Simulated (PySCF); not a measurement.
C6H10 at 3 levels of theory: results, times and hardware

C6H10 (SMILES CC=C=CCC) has 16 atoms, and is taken here as neutral and with spin multiplicity 1. An NMR calculation at the PBE0/pcSseg-1 level (152 basis functions) finished in 11 s in PySCF, on 1 thread of an Arm Neoverse V2. Every run below took under a minute.

Neighbour distances: C–C 1.30 to 1.53 Å, C–H 1.08 to 1.09 Å. NMR calculations, computed with PySCF 2.14.0 (with in-house routines). Settings: density fitting. Hardware for each run: 1 thread of an Arm Neoverse V2.

Method  Basis                     Mean C shielding (ppm)  Mean H shielding (ppm)  HOMO–LUMO gap (eV)  Wall time  Notes
PW91    pcSseg-1 (152 functions)  103.0                   29.31                   5.55                27 s
HSE06   cc-pVDZ (134 functions)   124.1                   29.50                   6.98                20 s       also field gradients
PBE0    pcSseg-1 (152 functions)  108.3                   29.38                   7.69                11 s       also field gradients

No ratio to PW91/pcSseg-1 is drawn for HSE06/cc-pVDZ or PBE0/pcSseg-1, since the runs differ in settings.

Each time is the wall time of a single run on a host shared with other jobs, which makes it rough. The results hold for the settings shown, and need not be converged.
